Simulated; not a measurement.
# CH5F2GaSi at 3 levels of theory: results, times and hardware

CH5F2GaSi has 10 atoms, and is taken here as neutral and with spin multiplicity 1. A run at the CCSD(T)/def2-SVP level (117 basis functions) finished in 9.3 s, on 2 threads of an Intel Xeon 6975P-C (Granite Rapids).

Neighbour distances include: Ga–Si 2.91 Å, Ga–F 1.77 Å, Ga–C 2.00 Å, Si–F 1.68 Å. Single points, run with an electronic-structure code. Each one ran with 2 threads of an Intel Xeon 6975P-C (Granite Rapids).
- PBE0 (def2-TZVPD, 259 functions; also forces): 6.9 s; energy −2454.75848 hartree, HOMO–LUMO gap 7.25 eV, dipole 3.61 D
- MP2 (def2-TZVPP, 253 functions; 17 frozen orbitals): 4.5 s; energy −2453.10145 hartree, correlation energy −1.02909 hartree
- CCSD(T) (def2-SVP, 117 functions; 17 frozen orbitals): 9.3 s; energy −2452.29227 hartree, correlation energy −0.87318 hartree

No ratio to PBE0/def2-TZVPD is drawn for MP2/def2-TZVPP or CCSD(T)/def2-SVP, since the runs differ in settings.

The CCSD(T)/def2-SVP run was launched with `dft run input.yaml --threads 2 --pin off --max-ram 4350MiB --events-out events.jsonl --progress --plain --runs-dir runs`.

Times are wall-clock times, each measured once on a shared host, where other jobs can slow it. The program was a development build of December 2026, and later builds may differ in speed. Unless noted, its times include a search for a lower state from other starts. Results belong to these settings; their convergence is not shown here.
